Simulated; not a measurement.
# The cost of calculations on MgF3

MgF3 has 4 atoms, and is taken here with a charge of −1 and with spin multiplicity 5, which need not be its ground state. A run at the CCSD(T)/def2-TZVPPD level (155 basis functions) finished in 3.0 min, on 4 threads of an Arm Neoverse V1, building on an earlier run. Every run below took under five minutes.

Neighbour distances: Mg–F 1.97 Å. No bond of normal length joins MgF2 and F, which come within 3.82 Å. Single points, computed with an electronic-structure code. Settings: unrestricted; no search from other starts. Each run used 4 threads of an Arm Neoverse V1.

| Method | Basis | Energy (hartree) | Correlation energy (hartree) | Wall time | Notes |
| --- | --- | --- | --- | --- | --- |
| LDA | def2-TZVPD (155 functions) | −496.70684 | – | 2.4 s | started from an earlier run |
| PBE-D4 | def2-TZVPD (155 functions) | −499.18157 | – | 4.0 s | started from an earlier run |
| r²SCAN-D4 | def2-TZVPD (155 functions) | −499.43597 | – | 17 s | started from an earlier run |
| HF | 6-31G (40 functions) | −497.73285 | – | 0.35 s |  |
| HSE06-D4 | def2-TZVPD (155 functions) | −499.16928 | – | 5.5 s | started from an earlier run |
| PBE0-D4 | def2-TZVPD (155 functions) | −499.18680 | – | 8.0 s | started from an earlier run |
| r²SCAN0-D4 | def2-TZVPD (155 functions) | −499.38472 | – | 12 s | started from an earlier run |
| PBE-QIDH | def2-TZVPD (155 functions) | −499.10412 | – | 13 s | 4 frozen orbitals; started from an earlier run |
| MP2 | def2-TZVPD (155 functions) | −498.79820 | −0.86722 | 2.6 s | 4 frozen orbitals; started from an earlier run |
| RPA@PBE | def2-TZVPD (155 functions) | −499.31011 | −1.50267 | 10 s | 4 frozen orbitals; started from an earlier run |
| CCSD(T) | def2-TZVPPD (155 functions) | −498.86248 | −0.93150 | 3.0 min | 4 frozen orbitals; started from an earlier run |

No ratio to PBE-D4/def2-TZVPD is drawn for the higher levels, because of different settings or a start from an earlier run. The highest filled level lies above zero in at least one run, where the extra charge is then held only by the finite basis. The T1 diagnostic reaches 0.046, so coupled cluster is less dependable here than usual.

The CCSD(T)/def2-TZVPPD run was launched with `dft run in.yaml --threads 4 --pin off --events-out ev --progress --plain --max-ram 3916MiB`.

Times are wall-clock times, each measured once on a shared host, where other jobs can slow it. The program was a development build of December 2026, and later builds may differ in speed. Results belong to these settings; their convergence is not shown here.
